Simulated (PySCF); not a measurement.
# What CAM-B3LYP and PBE0 cost for C4H11ClOSi2

C4H11ClOSi2 (SMILES C[Si]1(CCl)CC[SiH2]O1) has 19 atoms, and is taken here as neutral and with spin multiplicity 1. An NMR calculation at the PBE0/pcSseg-1 level (212 basis functions) took 68 s in PySCF, on 1 thread of an Arm Neoverse N1.

Neighbour distances include: C–Cl 1.80 Å, Si–O 1.68 to 1.69 Å, Si–C 1.86 to 1.90 Å, C–C 1.55 Å. TDDFT calculation with polarisability, run with PySCF 2.14.0 (with in-house routines). Settings: def2-SVPD (266 functions); density fitting; continuum solvent, acetonitrile. CAM-B3LYP (6 singlets) took 2.3 min on 1 thread of an Arm Neoverse N1. Result: lowest singlet excitation 6.70 eV, HOMO–LUMO gap 10.19 eV.

The geometry is the same as above. NMR calculation, run with PySCF 2.14.0 (with in-house routines). Settings: pcSseg-1 (212 functions); density fitting; continuum solvent, water. PBE0 took 68 s on 1 thread of an Arm Neoverse N1. Result: mean C shielding 173.0 ppm, mean H shielding 29.33 ppm, HOMO–LUMO gap 8.15 eV.

Times are wall-clock times, each measured once on a host shared with other jobs, which makes it rough. The results hold for the settings shown, and need not be converged.
